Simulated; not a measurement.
# Al3As3: results and run times by method

Al3As3 has 6 atoms, and is taken here with a charge of −1 and with spin multiplicity 2. A run at the MP2/def2-TZVPD level (291 basis functions) took 25 s, on 4 threads of an Arm Neoverse V2, building on an earlier run.

Neighbour distances: As–As 2.58 Å, Al–As 2.41 to 2.71 Å, Al–Al 2.78 to 2.91 Å. Single points, run with an electronic-structure code. Settings: def2-TZVPD (291 functions); unrestricted; no search from other starts; started from an earlier run. Each run used 4 threads of an Arm Neoverse V2.

| Method | Energy (hartree) | Correlation energy (hartree) | Wall time | Notes |
| --- | --- | --- | --- | --- |
| PBE-D4 | −7433.77425 | – | 15 s | also forces |
| r²SCAN-D4 | −7435.05658 | – | 2.8 min |  |
| PBE0-D4 | −7434.01781 | – | 64 s |  |
| MP2 | −7429.52745 | −0.99826 | 25 s | 42 frozen orbitals |

No ratio to PBE-D4 is drawn for r²SCAN-D4, PBE0-D4 or MP2, since the runs differ in settings. ⟨S²⟩ of the unrestricted determinant reaches 1.61, against 0.75 for a pure spin state.

The MP2 run was launched with `dft run in.yaml --threads 4 --pin off --events-out ev --progress --plain --max-ram 4787MiB`.

Times are wall-clock times, each measured once on a shared host, where other jobs can slow it. The program was a development build of December 2026, and later builds may differ in speed. The results hold for the settings shown, and need not be converged.
